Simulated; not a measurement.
# The cost of calculations on CH3OSSi

CH3OSSi has 7 atoms, and is taken here with a charge of −1 and with spin multiplicity 1. A run at the CCSD(T)/def2-TZVPPD level (227 basis functions) took 2.6 min, on 2 threads of an Intel Xeon Platinum 8259CL (Cascade Lake). Every run below took under five minutes.

Neighbour distances include: Si–S 2.40 Å, Si–O 1.69 Å, C–S 1.58 Å, S–H 1.44 Å. Single points, computed with an electronic-structure code. Settings: def2-TZVPPD (227 functions). Hardware for each run: 2 threads of an Intel Xeon Platinum 8259CL (Cascade Lake).
- PBE-D4: 6.0 s; energy −802.35838 hartree
- r²SCAN-D4: 9.5 s; energy −802.67945 hartree
- B3LYP-D4: 9.0 s; energy −802.84519 hartree
- PBE0-D4: 8.5 s; energy −802.40346 hartree, HOMO–LUMO gap 3.60 eV
- ωB97M-V: 19 s; energy −802.70761 hartree
- CCSD(T) (12 frozen orbitals): 2.6 min; energy −801.65726 hartree, correlation energy −0.78568 hartree

On like hardware and at like settings, r²SCAN-D4 took about 1.6 times as long as PBE-D4, ωB97M-V about 3.1 times and CCSD(T) about 26 times.

The CCSD(T) run was launched with `dft run in.yaml --threads 2 --pin off --events-out ev --progress --plain --max-ram 4352MiB`.

Times are wall-clock times, each measured once on a shared host, where other jobs can slow it. The program was a development build of December 2026, and later builds may differ in speed. Unless noted, its times include a search for a lower state from other starts. The results hold for the settings shown, and need not be converged.
